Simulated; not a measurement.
# How long does CCSD(T) take for C3H5BrO?

C3H5BrO (SMILES OCC=CBr) has 10 atoms, and is taken here as neutral and with spin multiplicity 1. A run at the CCSD(T)/def2-TZVPP level (242 basis functions) finished in 6.1 min, on 4 threads of an Arm Neoverse N1. Every run below took under ten minutes.

Neighbour distances include: C–Br 1.88 Å, C–O 1.41 Å, C–C 1.32 to 1.49 Å, O–H 0.96 Å. Single points, computed with an electronic-structure code. Hardware for each run: 4 threads of an Arm Neoverse N1.

| Method | Basis | Energy (hartree) | Correlation energy (hartree) | HOMO–LUMO gap (eV) | Dipole (D) | Wall time | Notes |
| --- | --- | --- | --- | --- | --- | --- | --- |
| PBE-D4 | def2-TZVPP (242 functions) | −2766.13777 | – | 4.71 | 1.01 | 4.0 s | also forces |
| r²SCAN-D4 | def2-TZVPP (242 functions) | −2766.62973 | – | 5.16 | 1.07 | 8.5 s | also forces |
| PBE0-D4 | def2-TZVPP (242 functions) | −2766.23774 | – | 6.89 | – | 5.5 s |  |
| ωB97M-V | def2-TZVPP (242 functions) | −2766.52963 | – | 11.14 | 1.07 | 20 s | also forces |
| ωB97X-V | def2-TZVPP (242 functions) | −2766.45645 | – | 11.38 | – | 13 s |  |
| B2PLYP | def2-TZVPP (242 functions) | −2766.21322 | – | – | – | 10 s | 13 frozen orbitals |
| MP2 | def2-QZVPP (467 functions) | −2765.27233 | −1.37661 | – | – | 42 s | 13 frozen orbitals |
| CCSD(T) | def2-TZVPP (242 functions) | −2764.91699 | −1.07948 | – | – | 6.1 min | 13 frozen orbitals |

With matching settings and hardware, r²SCAN-D4/def2-TZVPP took about 2.1 times as long as PBE-D4/def2-TZVPP, and ωB97M-V/def2-TZVPP about 5.0 times. No ratio to PBE-D4/def2-TZVPP is drawn for the other higher levels, since the runs differ in settings.

The CCSD(T)/def2-TZVPP run was launched with `dft run in.yaml --threads 4 --pin off --events-out ev --progress --plain --max-ram 10444MiB`.

Times are wall-clock times, each measured once on a host shared with other jobs, which makes it rough. The program was a development build of December 2026, and later builds may differ in speed. Unless noted, its times include a search for a lower state from other starts. The results hold for the settings shown, and need not be converged.
